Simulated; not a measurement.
# What PBEsol and r²SCAN cost for WSb2

The system is a crystal of composition WSb2. A relaxation of cell and atoms at the r²SCAN level (3 atoms, 12×12×12 k mesh) needed 7.2 min, on 1 thread of an Arm Neoverse V2. Every run below took under ten minutes.

Starting cell: 3 atoms, space group I4/mmm, edges of 3.574, 3.574 and 5.928 Å, angles of 107.5°, 107.5° and 90°, 22.83 Å³ per atom. Relaxation of cell and atoms, computed with an electronic-structure code. Settings: plane waves to 500 eV with PAW; a 12×12×12 k mesh; no spin polarisation. r²SCAN took 7.2 min on 1 thread of an Arm Neoverse V2. Result: relaxed volume 23.29 Å³/atom, no gap.

Starting cell: 3 atoms, space group I4/mmm, edges of 3.538, 3.538 and 5.866 Å, angles of 107.5°, 107.5° and 90°, 22.14 Å³ per atom. Relaxation of cell and atoms, run with an electronic-structure code. Settings: plane waves to 420 eV with PAW; a 14×14×14 k mesh; no spin polarisation. PBEsol took 3.7 min on 1 thread of an Intel Xeon Platinum 8488C (Sapphire Rapids). Result: relaxed volume 22.02 Å³/atom, no gap.

The r²SCAN run was launched with `dft run input.yaml --threads 1 --pin off --max-ram 2560MiB --backend cpu --events-out ev --progress --plain --runs-dir out`.

Each time is the wall time of a single run on a shared host, where other jobs can slow it. The times of the program are those of a development build of December 2026. The results hold for the settings shown, and need not be converged.
